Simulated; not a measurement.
Timings for HfCl3: PBE and r²SCAN

The system is a crystal of composition HfCl3. A run at the r²SCAN level (8 atoms, 6×6×6 k mesh) took 35 s, on 1 thread of an Intel Xeon Platinum 8488C (Sapphire Rapids). Every run below took under five minutes.

Starting cell: 8 atoms, space group P6_3/mcm, edges of 7.136, 7.136 and 5.997 Å, angles of 90°, 90° and 120°, 33.05 Å³ per atom. Relaxation of cell and atoms, computed with an electronic-structure code. Settings: plane waves to 420 eV with PAW; a 6×6×6 k mesh; no spin polarisation. PBE took 76 s on 3 threads of an Intel Xeon Platinum 8488C (Sapphire Rapids). Result: relaxed volume 33.42 Å³/atom, no gap.

The cell is the same as at the start above. Single point with forces and stress, computed with an electronic-structure code. Settings: plane waves to 500 eV with PAW; a 6×6×6 k mesh; no spin polarisation. r²SCAN took 35 s on 1 thread of an Intel Xeon Platinum 8488C (Sapphire Rapids). Result: no gap, pressure −0.8 GPa, largest force 0.119 eV/Å.

The r²SCAN run was launched with:
    dft run input.yaml --threads 1 --pin off --max-ram 2560MiB --backend cpu --events-out ev --progress --plain --runs-dir out

Each time is the wall time of a single run on a shared host, where other jobs can slow it. The program was a development build of December 2026, and later builds may differ in speed. Results belong to these settings; their convergence is not shown here.
